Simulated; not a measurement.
# Timings for SiSeO: r²SCAN, CCSD(T) and more

SiSeO (SMILES [O+]1=[Si-][Se]1) has 3 atoms, and is taken here as neutral and with spin multiplicity 1. A run at the CCSD(T)/def2-TZVPP level (121 basis functions) took 9.3 s, on 1 thread of an Intel Xeon 6975P-C (Granite Rapids).

Neighbour distances: Si–Se 2.28 Å, Se–O 1.99 Å, Si–O 1.65 Å. Single points, run with an electronic-structure code. Each one ran with 1 thread of an Intel Xeon 6975P-C (Granite Rapids).

| Method | Basis | Energy (hartree) | Correlation energy (hartree) | HOMO–LUMO gap (eV) | Dipole (D) | Wall time | Notes |
| --- | --- | --- | --- | --- | --- | --- | --- |
| PBE0 | def2-TZVPD (140 functions) | −2765.81830 | – | 4.27 | 2.08 | 2.7 s | also forces |
| CCSD(T) | def2-TZVPP (121 functions) | −2764.29697 | −0.63699 | – | – | 9.3 s | 15 frozen orbitals |

No ratio is drawn from the two times, since the runs differ in settings.

Another geometry was used too. Neighbour distances: Si–Se 2.32 Å, Se–O 2.01 Å, Si–O 1.59 Å. Single point, computed with an electronic-structure code. Settings: def2-SVP (64 functions); no search from other starts. r²SCAN-D4 took 0.76 s on 1 thread of an Intel Xeon 6975P-C (Granite Rapids). Result: energy −2765.73550 hartree.

The CCSD(T)/def2-TZVPP run was launched with `dft run input.yaml --threads 1 --pin off --max-ram 2610MiB --events-out events.jsonl --progress --plain --runs-dir runs`.

Times are wall-clock times, each measured once on a shared host, where other jobs can slow it. The program was a development build of December 2026, and later builds may differ in speed. Unless noted, its times include a search for a lower state from other starts. Results belong to these settings; their convergence is not shown here.
